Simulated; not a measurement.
# How long does r²SCAN take for TiAg?

The system is a crystal of composition TiAg. A relaxation of cell and atoms at the r²SCAN level (4 atoms, 6×6×4 k mesh) took 39 s, on 1 thread of a virtual AMD Turin (Zen 5). Every run below took under a minute.

Starting cell: 4 atoms, space group P6_3/mmc, edges of 3.763, 3.763 and 5.375 Å, angles of 90°, 90° and 120°, 16.48 Å³ per atom. Relaxations of cell and atoms, run with an electronic-structure code. Settings: a 6×6×4 k mesh; no spin polarisation.
- PBE (plane waves to 420 eV with PAW): 34 s on 1 thread of an Arm Neoverse V1; relaxed volume 19.94 Å³/atom, no gap
- r²SCAN (plane waves to 500 eV with PAW): 39 s on 1 thread of a virtual AMD Turin (Zen 5); relaxed volume 19.48 Å³/atom, no gap

No ratio is drawn from the two times, since the runs differ in hardware and settings.

The r²SCAN run was launched with `dft run input.yaml --threads 1 --pin off --max-ram 3072MiB --backend cpu --events-out ev --progress --plain --runs-dir out`.

Times are wall-clock times, each measured once on a shared host, where other jobs can slow it. The times of the program are those of a development build of December 2026. Results belong to these settings; their convergence is not shown here.
